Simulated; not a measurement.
CH5SiSn at 2 levels of theory: results, times and hardware

CH5SiSn has 8 atoms, and is taken here with a charge of +1 and with spin multiplicity 1. A run at the CCSD(T)/def2-TZVP level (148 basis functions) took 28 s, on 2 threads of an Arm Neoverse V1.

Neighbour distances include: Sn–Si 2.90 Å, Sn–C 2.20 Å, Si–C 1.86 Å, Si–H 1.48 to 1.61 Å. Single points, computed with an electronic-structure code. Settings: core potential. Each one ran with 2 threads of an Arm Neoverse V1.

Method   Basis                       Energy (hartree)  Correlation energy (hartree)  HOMO–LUMO gap (eV)  Wall time  Notes
PBE0     def2-TZVPD (181 functions)  −544.48999        –                             4.03                5.7 s      also forces
CCSD(T)  def2-TZVP (148 functions)   −543.46027        −0.62375                      –                   28 s       10 frozen orbitals

No ratio is drawn from the two times, since the runs differ in settings.

The CCSD(T)/def2-TZVP run was launched with:
    dft run input.yaml --threads 2 --pin off --max-ram 4350MiB --events-out events.jsonl --progress --plain --runs-dir runs

Times are wall-clock times, each measured once on a shared host, where other jobs can slow it. The program was a development build of December 2026, and later builds may differ in speed. Unless noted, its times include a search for a lower state from other starts. Results belong to these settings; their convergence is not shown here.
